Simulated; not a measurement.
# How long does r²SCAN take for Sr8Ti7BiO24?

The system is a supercell of composition Sr8Ti7BiO24. A run at the r²SCAN level (40 atoms, 1×1×1 shifted k mesh) needed 48 s, on 4 threads of an AMD EPYC 7R13 (Zen 3).

Starting cell: 40 atoms, edges of 7.783 Å, angles of 90°, 11.79 Å³ per atom. Relaxation of the atoms, run with an electronic-structure code. Further output: populations and fields on a grid. Settings: plane waves to 420 eV with PAW; a 1×1×1 shifted k mesh; spin-polarised; symmetry off. PBEsol took 36 s on one NVIDIA H100 GPU and 4 threads of an AMD EPYC 7R13 (Zen 3). Result: gap 0.41 eV, net moment 1.00 μB.

Cell: 40 atoms, edges of 7.783 Å, angles of 90°, 11.79 Å³ per atom. Its atoms' positions may differ from those above. Single point with forces, populations and analysis of states, run with an electronic-structure code. Settings: plane waves to 500 eV with PAW; a 1×1×1 shifted k mesh; spin-polarised; symmetry off. r²SCAN took 48 s on 4 threads of an AMD EPYC 7R13 (Zen 3). Result: gap 0.49 eV, largest force 0.189 eV/Å, net moment 1.00 μB.

The r²SCAN run was launched with `dft run in.yaml --threads 4 --pin off --max-ram 42750MiB --runs-dir r --events-out ev --progress --plain`.

Each time is the wall time of a single run on a shared host, where other jobs can slow it. Other jobs may have used the GPU too. The times of the program are those of a development build of December 2026. With spin, its times can include a search for a lower state. Gaps lie between the cell's highest filled and lowest empty level on the k mesh. The 1×1×1 mesh is coarse, and a denser one would cost more. The results hold for the settings shown, and need not be converged.
